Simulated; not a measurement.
# Cd16Si16P31H at 4 levels of theory: results, times and hardware

The system is a supercell of composition Cd16Si16P31H. A run at the HSE06 level (64 atoms, 1×1×1 shifted k mesh) took 19 s, on one NVIDIA GB200 GPU and 8 threads of an Arm Neoverse V2. Every run below took under five minutes.

Cell: 64 atoms, edges of 11.289, 11.289 and 10.501 Å, angles of 90°, 20.91 Å³ per atom. Single points with forces, populations and analysis of states, run with an electronic-structure code. Settings: plane waves to 420 eV with PAW; a 1×1×1 shifted k mesh; no spin polarisation; symmetry off.

| Method | Gap (eV) | Largest force (eV/Å) | Wall time | Hardware |
| --- | --- | --- | --- | --- |
| LDA | 1.54 | 0.128 | 5.6 s | 1 × NVIDIA H100 + 2 threads, AMD EPYC 7R13 (Zen 3) |
| PBE | 1.62 | 0.163 | 6.0 s | 1 × NVIDIA H100 + 2 threads, AMD EPYC 7R13 (Zen 3) |
| HSE06 | 2.29 | 0.384 | 19 s | 1 × NVIDIA GB200 + 8 threads, Arm Neoverse V2 |
| PBE0 | 2.98 | 0.399 | 63 s | 1 × NVIDIA H100 + 2 threads, AMD EPYC 7R13 (Zen 3) |

No ratio to PBE is drawn for HSE06 or PBE0, because of different hardware or a GPU on a shared host. From PBE to HSE06 the gap goes from 1.62 to 2.29 eV.

The HSE06 run was launched with `dft run in.yaml --threads 8 --pin off --max-ram 118750MiB --runs-dir r --events-out ev --progress --plain --backend cuda --devices 0, --max-vram 170GiB`.

Each time is the wall time of a single run on a shared host, where other jobs can slow it. Other jobs may have used the GPU too. The times of the program are those of a development build of December 2026. Gaps lie between the cell's highest filled and lowest empty level on the k mesh. Results belong to these settings; their convergence is not shown here.
